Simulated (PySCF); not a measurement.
# C2H4OS at 3 levels of theory: results, times and hardware

C2H4OS (SMILES [CH2][S+](=C)=O) has 8 atoms, and is taken here with a charge of +1 and with spin multiplicity 2. A run at the PBE0-D3(BJ)/def2-TZVPD level (196 basis functions) finished in 18 s in PySCF, on 1 thread of an Arm Neoverse N1. Every run below took under a minute.

Neighbour distances: S–O 1.45 Å, C–S 1.64 Å, C–H 1.09 to 1.10 Å. Single points, computed with PySCF 2.14.0 (with in-house routines). Settings: unrestricted; density fitting.

| Method | Basis | Energy (hartree) | Wall time | Hardware |
| --- | --- | --- | --- | --- |
| HSE06 | def2-TZVP (154 functions) | −551.39399 | 22 s | 1 thread, Arm Neoverse N1 |
| PBE0-D3(BJ) | def2-TZVPD (196 functions) | −551.36910 | 18 s | 1 thread, Arm Neoverse N1 |
| ωB97X-D3(BJ) | def2-TZVP (154 functions) | −551.73056 | 11 s | 1 thread, Arm Neoverse V1 |

No ratio to HSE06/def2-TZVP is drawn for PBE0-D3(BJ)/def2-TZVPD or ωB97X-D3(BJ)/def2-TZVP, since the runs differ in hardware or settings.

Each time is the wall time of a single run on a shared host, where other jobs can slow it. The results hold for the settings shown, and need not be converged.
